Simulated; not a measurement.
# Timings for C2H6Cl2NSc: HF and r²SCAN

C2H6Cl2NSc has 12 atoms, and is taken here as neutral and with spin multiplicity 1. A run at the r²SCAN-D4/def2-SVP level (139 basis functions) took 3.9 s, on 2 threads of an Arm Neoverse V2. Every run below took under ten seconds.

Neighbour distances include: Sc–Cl 2.27 to 2.35 Å, Sc–C 2.13 Å, C–N 1.54 Å, C–C 1.52 Å. Single points, run with an electronic-structure code. Each one ran with 2 threads of an Arm Neoverse V2.

| Method | Basis | Energy (hartree) | HOMO–LUMO gap (eV) | Wall time | Notes |
| --- | --- | --- | --- | --- | --- |
| r²SCAN-D4 | def2-SVP (139 functions) | −1815.12637 | 1.65 | 3.9 s | no search from other starts |
| HF | STO-3G (57 functions) | −1793.52844 | – | 0.42 s |  |

No cost ratio is given, since the runs differ in settings.

The r²SCAN-D4/def2-SVP run was launched with `dft run input.yaml --threads 2 --pin off --max-ram 6090MiB --events-out events.jsonl --progress --plain --runs-dir runs`.

Times are wall-clock times, each measured once on a shared host, where other jobs can slow it. The program was a development build of December 2026, and later builds may differ in speed. Unless noted, its times include a search for a lower state from other starts. The results hold for the settings shown, and need not be converged.
